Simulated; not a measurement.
# The cost of calculations on C2H3B2Br

C2H3B2Br has 8 atoms, and is taken here as neutral and with spin multiplicity 3, which need not be its ground state. A run at the HSE06-D3(BJ)/cc-pVDZ level (98 basis functions) needed 12 s, on 4 threads of an Intel Xeon at 2.8 GHz. Every run below took under a minute.

Neighbour distances include: C–C 1.25 Å, B–C 1.50 to 1.61 Å, B–B 1.74 Å, C–H 1.04 to 1.19 Å. No bond of normal length joins Br and C2H3B2, which come within 2.55 Å. The geometry need not be a minimum. Single point with forces, run with an electronic-structure code. Settings: cc-pVDZ (98 functions); restricted open-shell. HSE06-D3(BJ) took 12 s on 4 threads of an Intel Xeon at 2.8 GHz. Result: energy −2701.06503 hartree, dipole 6.17 D.

Another geometry was used too. Neighbour distances include: B–Br 1.84 Å, C–C 1.28 Å, B–C 1.42 Å, B–B 1.57 Å. The geometry need not be a minimum. Single point with forces, computed with an electronic-structure code. Settings: aug-cc-pVDZ (155 functions); unrestricted. RPBE-D4 took 7.5 s on 4 threads of an Intel Xeon at 2.8 GHz. Result: energy −2701.53702 hartree, dipole 1.89 D.

The HSE06-D3(BJ)/cc-pVDZ run was launched with `dft run in.yaml --threads 4 --pin off --events-out ev --progress --plain --max-ram 10444MiB`.

Each time is the wall time of a single run on a shared host, where other jobs can slow it. The times of the program are those of a development build of December 2026. Unless noted, its times include a search for a lower state from other starts. The results hold for the settings shown, and need not be converged.
